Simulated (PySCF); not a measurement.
# How long does B3LYP take for C10H11BGeO2?

C10H11BGeO2 (SMILES OB(O)c1ccc2c[c]([GeH3])cc-2cc1) has 25 atoms, and is taken here as neutral and with spin multiplicity 1. A run at the B3LYP/6-31G* level (236 basis functions) needed 31 s in PySCF, on 1 thread of an AMD EPYC 7B13 (Zen 3).

Neighbour distances include: Ge–C 1.93 Å, B–O 1.36 Å, C–C 1.38 to 1.48 Å, B–C 1.59 Å. NMR calculation, run with PySCF 2.14.0 (with in-house routines). Settings: 6-31G* (236 functions); density fitting. mPW1PW91 took 64 s on 1 thread of an AMD EPYC 7B13 (Zen 3). Result: mean C shielding 67.3 ppm, mean H shielding 26.22 ppm, HOMO–LUMO gap 3.35 eV.

The geometry is the same as above. Single point, computed with PySCF 2.14.0 (with in-house routines). Settings: 6-31G* (236 functions); density fitting. B3LYP took 31 s on 1 thread of an AMD EPYC 7B13 (Zen 3). Result: energy −2639.78689 hartree, HOMO–LUMO gap 3.04 eV, dipole 5.28 D.

Times are wall-clock times, each measured once on a shared host, where other jobs can slow it. Results belong to these settings; their convergence is not shown here.
